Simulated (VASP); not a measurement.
# Cd9F15 at 2 levels of theory: results, times and hardware

The system is a supercell of composition Cd9F15 with a charge of +2 per cell. A run at the HSE06 level (24 atoms, 1×1×1 k mesh) finished in 5.7 min in VASP, on one NVIDIA H100 GPU and 1 MPI rank on an Intel Xeon Platinum 8481C (Sapphire Rapids). Every run below took under ten minutes.

Cell: 24 atoms, edges of 7.752 Å, angles of 60°, 13.72 Å³ per atom. Single points with forces, stress and populations, computed with VASP 6.6.1. Settings: plane waves to 520 eV with PAW (Cd, F); spin-polarised; total moment held.
- PBE (2×2×2 mesh): 6.4 min with 4 MPI ranks on an Intel Xeon Platinum 8259CL (Cascade Lake); largest force 0.527 eV/Å, net moment 1.00 μB
- HSE06 (1×1×1 mesh; PRECFOCK = Fast; also field gradients): 5.7 min on one NVIDIA H100 GPU and 1 MPI rank on an Intel Xeon Platinum 8481C (Sapphire Rapids); largest force 0.113 eV/Å, net moment 1.00 μB

No cost ratio is given, since the runs differ in hardware and settings. The time of HSE06 includes a first step with PBE, which took 54 s.

Each step of the HSE06 run was launched with `mpirun -np 1 vasp_std > vasp.out`.

Times are wall-clock times, each measured once on a host shared with other jobs, which makes it rough. Other jobs may have used the GPU too. The 1×1×1 mesh is coarse, and a denser one would cost more. The results hold for the settings shown, and need not be converged.
